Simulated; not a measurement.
How long does CCSD(T) take for C4H9F?

C4H9F (SMILES CCCCF) has 14 atoms, and is taken here as neutral and with spin multiplicity 3, which need not be its ground state. A run at the CCSD(T)/cc-pVDZ level (115 basis functions) took 12 min, on 1 thread of an Arm Neoverse V2.

Neighbour distances: C–F 1.39 Å, C–C 1.51 to 1.52 Å, C–H 1.09 to 1.10 Å. Single points, computed with an electronic-structure code. Settings: cc-pVDZ (115 functions); unrestricted. Each one ran with 1 thread of an Arm Neoverse V2.

Method   Energy (hartree)  Correlation energy (hartree)  Wall time  Notes
BLYP     −257.26347        –                             47 s
PBE      −257.06044        –                             44 s
r²SCAN   −257.22899        –                             1.8 min
HF       −255.79424        –                             51 s
B3LYP    −257.36455        –                             94 s
PBE0     −257.06820        –                             72 s
ωB97M-V  −257.20416        –                             13 min
MP2      −256.54776        −0.75352                      39 s       5 frozen orbitals
CCSD(T)  −256.64310        −0.84885                      12 min     5 frozen orbitals

No ratio to PBE is drawn for the higher levels, because of different settings or searches for a lower state. MP2 gives 89 % of the correlation energy of CCSD(T). The T1 diagnostic reaches 0.048, so coupled cluster is less dependable here than usual.

The CCSD(T) run was launched with:
    dft run run.yaml --threads 1 --pin off --max-ram 3480MiB --events-out events.jsonl --progress --plain --runs-dir runs

Each time is the wall time of a single run on a shared host, where other jobs can slow it. The times of the program are those of a development build of December 2026. Unless noted, its times include a search for a lower state from other starts. The results hold for the settings shown, and need not be converged.
